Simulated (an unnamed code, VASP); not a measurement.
# Sr2Cr2AsO3: PBE and r²SCAN

The system is a crystal of composition Sr2Cr2AsO3. A relaxation at fixed volume at the r²SCAN level (16 atoms, 8×8×2 k mesh) took 4.8 min in the unnamed code, on 8 threads of an Arm Neoverse V2.

Starting cell: 16 atoms, space group P4/nmm, edges of 3.952, 3.952 and 16.002 Å, angles of 90°, 15.62 Å³ per atom. Relaxation at fixed volume, run with the unnamed code. Further output: populations. Settings: plane waves to 500 eV with PAW; an 8×8×2 k mesh; spin-polarised. r²SCAN took 4.8 min on 8 threads of an Arm Neoverse V2. Result: no gap, net moment 11.49 μB.

The cell is the same as at the start above. Single point with forces, stress and populations, run with VASP 6.6.1. Settings: plane waves to 600 eV with PAW (As, Cr_pv, O, Sr_sv); a 6×6×2 k mesh; spin-polarised; PBE. Result: no gap, pressure 0.5 GPa, largest force 0.051 eV/Å, net moment 10.13 μB.

The r²SCAN run was launched with `dft run input.yaml --threads 8 --pin off --max-ram 22528MiB --backend cpu --events-out ev --progress --plain --runs-dir out`.

Each time is the wall time of a single run on a shared host, where other jobs can slow it. The unnamed code was a development build of December 2026, and later builds may differ in speed. With spin, its times can include a search for a lower state. Results belong to these settings; their convergence is not shown here.
